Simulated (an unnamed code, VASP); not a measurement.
# What PBE and B3LYP cost for PtS

The system is a crystal of composition PtS. A run at the B3LYP level (2 atoms, 5×5×4 k mesh) needed 16 s in the unnamed code, on one NVIDIA H100 GPU and 2 threads of an AMD EPYC 7R13 (Zen 3).

Cell: 2 atoms, space group P-6m2, edges of 3.529, 3.529 and 3.444 Å, angles of 90°, 90° and 120°, 18.57 Å³ per atom. Single points with forces and stress, computed with the unnamed code.

| Method | Basis | k mesh | Gap (eV) | Pressure (GPa) | Wall time | Hardware | Notes |
| --- | --- | --- | --- | --- | --- | --- | --- |
| PBE | PAW, 420 eV | 9×9×8 | none | −11.7 | 1.7 s | 1 thread, Intel Xeon at 2.3 GHz | no spin polarisation |
| r²SCAN+U | PAW, 500 eV | 6×6×6 | none | −13.5 | 9.1 s | 2 threads, AMD EPYC 9R45 (Zen 5) | U = 2 eV on Pt; spin-polarised; also populations and fields on a grid |
| HF | PAW, 420 eV | 5×5×4 | none | −8.8 | 18 s | 1 × NVIDIA H100 + 2 threads, AMD EPYC 7R13 (Zen 3) | no spin polarisation |
| B3LYP | PAW, 420 eV | 5×5×4 | none | −8.0 | 16 s | 1 × NVIDIA H100 + 2 threads, AMD EPYC 7R13 (Zen 3) | no spin polarisation |
| HSE06 | PAW, 420 eV | 5×5×4 | none | −16.0 | 23 s | 1 × NVIDIA H100 + 2 threads, AMD EPYC 7R13 (Zen 3) | no spin polarisation; also bands on a path |
| PBE0 | PAW, 420 eV | 5×5×4 | none | −16.1 | 18 s | 2 threads, Intel Xeon Platinum 8375C (Ice Lake) | no spin polarisation |

No ratio to PBE is drawn for the higher levels, since the runs differ in hardware and settings.

The cell is the same as above. Single points with forces and stress, computed with VASP 6.6.1.

| Method | Basis | k mesh | Gap (eV) | Pressure (GPa) | Hardware | Notes |
| --- | --- | --- | --- | --- | --- | --- |
| PBE | PAW (Pt, S), 520 eV | 5×5×5 | none | −11.7 | 1 MPI rank, Intel Xeon Platinum 8375C (Ice Lake) | no spin polarisation |
| r²SCAN+U | PAW (Pt, S), 550 eV | 6×6×6 | none | −14.8 | 1 MPI rank, Intel Xeon 6975P-C (Granite Rapids) | U = 2 eV on Pt; spin-polarised; also populations |
| r²SCAN50 | PAW (Pt, S), 440 eV | 5×5×4 | none | −20.2 | 1 MPI rank, Intel Xeon Platinum 8488C (Sapphire Rapids) | no spin polarisation |

The starting cell is the same as above. Relaxation of cell and atoms, computed with the unnamed code. Further output: fields on a grid. Settings: plane waves to 420 eV with PAW; a 5×5×4 k mesh; no spin polarisation. PBE0 took 1.7 min on one NVIDIA H100 GPU and 2 threads of an AMD EPYC 7R13 (Zen 3). Result: relaxed volume 16.23 Å³/atom, no gap.

Each step of the r²SCAN50 run was launched with `mpirun -np 1 vasp_std > vasp.out`.

Times are wall-clock times, each measured once on a host shared with other jobs, which makes it rough. Other jobs may have used the GPU too. The times of the unnamed code are those of a development build of December 2026. With spin, its times can include a search for a lower state. The 5×5×4 mesh is coarse, and a denser one would cost more. Some runs may not have reached the lowest state. Results belong to these settings; their convergence is not shown here.
